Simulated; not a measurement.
# What LDA and HSE06 cost for Mg16O16F

The system is a supercell of composition Mg16O16F. A run at the HSE06 level (33 atoms, 1×1×1 shifted k mesh) finished in 50 s, on 8 threads of an Arm Neoverse V2.

Cell: 33 atoms, edges of 7.369 Å, angles of 109.5°, 9.33 Å³ per atom. Single points with forces, run with an electronic-structure code. Settings: a 1×1×1 shifted k mesh; spin-polarised; total moment held. Hardware for each run: 8 threads of an Arm Neoverse V2.

| Method | Basis | Gap (eV) | Largest force (eV/Å) | Net moment (μB) | Wall time |
| --- | --- | --- | --- | --- | --- |
| LDA | PAW (an earlier set), 420 eV | 1.12 | 0.108 | 1.00 | 4.0 s |
| PBEsol | PAW (an earlier set), 420 eV | 1.34 | 0.044 | 1.00 | 3.9 s |
| r²SCAN | PAW (an earlier set), 500 eV | 2.37 | 0.129 | 1.00 | 7.3 s |
| HSE06 | PAW (an earlier set), 420 eV | 3.82 | 0.291 | 1.00 | 50 s |

No ratio to LDA is drawn for r²SCAN or HSE06, because of different settings or searches for a lower state. From LDA to HSE06 the gap goes from 1.12 to 3.82 eV.

The HSE06 run was launched with `dft run input.yaml --threads 8 --pin off --max-ram 19783MiB --backend cpu --events-out ev --progress --plain --runs-dir out`.

Times are wall-clock times, each measured once on a shared host, where other jobs can slow it. The times of the program are those of a development build of December 2026. With spin, its times can include a search for a lower state. Gaps lie between the cell's highest filled and lowest empty level on the k mesh. The 1×1×1 mesh is coarse, and a denser one would cost more. Results belong to these settings; their convergence is not shown here.
